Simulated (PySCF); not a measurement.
# C4H8FN: results and run times by method

C4H8FN (SMILES CN=C(C)CF) has 14 atoms, and is taken here as neutral and with spin multiplicity 1. An NMR calculation at the PBE0/pcJ-1 level (242 basis functions) needed 26 s in PySCF, on 1 thread of an Arm Neoverse V1. Every run below took under a minute.

Neighbour distances: C–F 1.37 Å, C–N 1.26 to 1.44 Å, C–C 1.49 to 1.52 Å, C–H 1.08 to 1.10 Å. NMR calculations, run with PySCF 2.14.0 (with in-house routines). Settings: density fitting. Hardware for each run: 1 thread of an Arm Neoverse V1.
- LDA (6-311G**, 156 functions; also field gradients and a triplet excitation): 24 s; mean C shielding 102.1 ppm, mean H shielding 28.17 ppm, HOMO–LUMO gap 4.29 eV
- BP86 (MINI, 38 functions; continuum solvent, chloroform): 7.3 s; mean C shielding 153.3 ppm, mean H shielding 27.27 ppm, HOMO–LUMO gap 3.85 eV
- PBE0 (pcJ-1, 242 functions; also field gradients): 26 s; mean C shielding 105.0 ppm, mean H shielding 28.45 ppm, HOMO–LUMO gap 6.96 eV

No ratio to LDA/6-311G** is drawn for PBE0/pcJ-1, since the runs differ in settings.

Times are wall-clock times, each measured once on a host shared with other jobs, which makes it rough. Results belong to these settings; their convergence is not shown here.
